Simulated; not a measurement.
# Timings for CH3BClLi: HF and r²SCAN

CH3BClLi has 7 atoms, and is taken here as neutral and with spin multiplicity 1. A run at the r²SCAN-D4/def2-SVP level (70 basis functions) needed 1.3 s, on 2 threads of an Arm Neoverse V1. Every run below took under ten seconds.

Neighbour distances include: B–Cl 1.73 Å, Li–Cl 2.64 Å, B–C 1.34 Å, Li–C 2.01 Å. No bond of normal length joins CHBClLi, H and H, which come within 0.81 Å. Single points, computed with an electronic-structure code. Each one ran with 2 threads of an Arm Neoverse V1.

| Method | Basis | Energy (hartree) | Wall time | Notes |
| --- | --- | --- | --- | --- |
| r²SCAN-D4 | def2-SVP (70 functions) | −532.15175 | 1.3 s | no search from other starts |
| HF | STO-3G (27 functions) | −525.32684 | 0.10 s |  |

No cost ratio is given, since the runs differ in settings.

The r²SCAN-D4/def2-SVP run was launched with `dft run input.yaml --threads 2 --pin off --max-ram 4350MiB --events-out events.jsonl --progress --plain --runs-dir runs`.

Times are wall-clock times, each measured once on a host shared with other jobs, which makes it rough. The program was a development build of December 2026, and later builds may differ in speed. Unless noted, its times include a search for a lower state from other starts. Results belong to these settings; their convergence is not shown here.
